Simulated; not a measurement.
# Timings for CsCaBO3: PBE, PBE0 and more

The system is a periodic cell of composition CsCaBO3. A run at the PBE0 level (24 atoms, 2×2×2 k mesh) finished in 54 s, on 6 threads of an AMD EPYC 9R45 (Zen 5). Every run below took under a minute.

Starting cell: 24 atoms, space group P2_13, edges of 7.572 Å, angles of 90°, 18.09 Å³ per atom. Relaxations of cell and atoms, run with an electronic-structure code. Settings: a 4×4×4 k mesh; no spin polarisation. Hardware for each run: 6 threads of an AMD EPYC 9R45 (Zen 5).

| Method | Basis | Relaxed volume (Å³/atom) | Gap (eV) | Wall time |
| --- | --- | --- | --- | --- |
| PBE | PAW (an earlier set), 420 eV | 18.63 | 3.94 | 36 s |
| PBEsol | PAW (an earlier set), 420 eV | 17.71 | 4.04 | 37 s |
| r²SCAN | PAW (an earlier set), 500 eV | 18.09 | 4.54 | 32 s |

No ratio to PBE is drawn for r²SCAN, since the runs differ in settings.

Cell: 24 atoms, space group P2_13, edges of 7.572 Å, angles of 90°, 18.09 Å³ per atom. Single point with forces, stress, DOS, Bader charges, populations and fields on a grid, run with an electronic-structure code. Settings: plane waves to 420 eV with PAW (an earlier set); a 2×2×2 k mesh; no spin polarisation. PBE0 took 54 s on 6 threads of an AMD EPYC 9R45 (Zen 5). Result: gap 6.33 eV, pressure 0.0 GPa, largest force 0.193 eV/Å.

The PBE0 run was launched with `dft run input.yaml --threads 6 --pin off --max-ram 14336MiB --backend cpu --events-out ev --progress --plain --runs-dir out`.

Times are wall-clock times, each measured once on a shared host, where other jobs can slow it. The times of the program are those of a development build of December 2026. Gaps are read on the k mesh, which can miss the band edges. Results belong to these settings; their convergence is not shown here.
